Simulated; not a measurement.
Timings for CInOSi: PBE0, CCSD(T) and more

CInOSi (SMILES O=C=[Si][In]) has 4 atoms, and is taken here as neutral and with spin multiplicity 2. A run at the CCSD(T)/def2-SVP level (72 basis functions) needed 18 s, on 1 thread of an Intel Xeon 6975P-C (Granite Rapids). Every run below took under a minute.

Neighbour distances: In–Si 2.87 Å, Si–C 1.80 Å, C–O 1.17 Å. Single points, run with an electronic-structure code. Settings: unrestricted; core potential. Hardware for each run: 1 thread of an Intel Xeon 6975P-C (Granite Rapids).

Method   Basis                       Energy (hartree)  Correlation energy (hartree)  Dipole (D)  Wall time  Notes
PBE0     def2-TZVPD (176 functions)  −592.73587        –                             2.89        18 s       also forces
MP2      def2-TZVPP (154 functions)  −591.62623        −0.73157                      –           46 s       11 frozen orbitals
CCSD(T)  def2-SVP (72 functions)     −591.14149        −0.49178                      –           18 s       11 frozen orbitals

No ratio to PBE0/def2-TZVPD is drawn for MP2/def2-TZVPP or CCSD(T)/def2-SVP, since the runs differ in settings. ⟨S²⟩ of the unrestricted determinant reaches 0.94, against 0.75 for a pure spin state.

The CCSD(T)/def2-SVP run was launched with:
    dft run input.yaml --threads 1 --pin off --max-ram 2610MiB --events-out events.jsonl --progress --plain --runs-dir runs

Each time is the wall time of a single run on a host shared with other jobs, which makes it rough. The times of the program are those of a development build of December 2026. Unless noted, its times include a search for a lower state from other starts. Results belong to these settings; their convergence is not shown here.
